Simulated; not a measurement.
# The cost of calculations on CH3AlGeSi

CH3AlGeSi (SMILES [CH]1=[Ge]=[SiH][AlH]1) has 7 atoms, and is taken here as neutral and with spin multiplicity 1. A run at the r²SCAN-D4/def2-SVP level (97 basis functions) finished in 6.3 s, on 1 thread of an Intel Xeon at 2.5 GHz (Skylake/Cascade Lake). Every run below took under ten seconds.

Neighbour distances include: Ge–Si 2.48 Å, Ge–C 1.89 Å, Al–Si 2.44 Å, Al–C 1.94 Å. Single points, computed with an electronic-structure code. Each one ran with 1 thread of an Intel Xeon at 2.5 GHz (Skylake/Cascade Lake).

| Method | Basis | Energy (hartree) | HOMO–LUMO gap (eV) | Wall time | Notes |
| --- | --- | --- | --- | --- | --- |
| r²SCAN-D4 | def2-SVP (97 functions) | −2648.20254 | 0.82 | 6.3 s | no search from other starts |
| HF | STO-3G (44 functions) | −2615.33482 | – | 1.5 s |  |

No cost ratio is given, since the runs differ in settings.

The r²SCAN-D4/def2-SVP run was launched with `dft run input.yaml --threads 1 --pin off --max-ram 2610MiB --events-out events.jsonl --progress --plain --runs-dir runs`.

Times are wall-clock times, each measured once on a shared host, where other jobs can slow it. The program was a development build of December 2026, and later builds may differ in speed. Unless noted, its times include a search for a lower state from other starts. Results belong to these settings; their convergence is not shown here.
